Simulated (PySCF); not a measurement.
# C3H9BF2NO at 2 levels of theory: results, times and hardware

C3H9BF2NO (SMILES CB([NH3+])COC(F)F) has 17 atoms, and is taken here with a charge of +1 and with spin multiplicity 1. An NMR calculation at the PBE0/pcSseg-1 level (181 basis functions) needed 24 s in PySCF, on 1 thread of an Arm Neoverse V2. Every run below took under a minute.

Neighbour distances include: C–F 1.33 to 1.35 Å, C–O 1.37 to 1.44 Å, B–N 1.53 Å, B–C 1.54 to 1.58 Å. NMR calculations with field gradients, computed with PySCF 2.14.0 (with in-house routines). Settings: pcSseg-1 (181 functions); density fitting. Each run used 1 thread of an Arm Neoverse V2.

| Method | Mean C shielding (ppm) | Mean H shielding (ppm) | HOMO–LUMO gap (eV) | Wall time | Notes |
| --- | --- | --- | --- | --- | --- |
| LDA | 111.4 | 26.81 | 4.70 | 12 s | continuum solvent, water; also a triplet excitation |
| PBE0 | 120.5 | 27.35 | 6.73 | 24 s | also fields on a grid |

No ratio is drawn from the two times, since the runs differ in settings.

Each time is the wall time of a single run on a host shared with other jobs, which makes it rough. The results hold for the settings shown, and need not be converged.
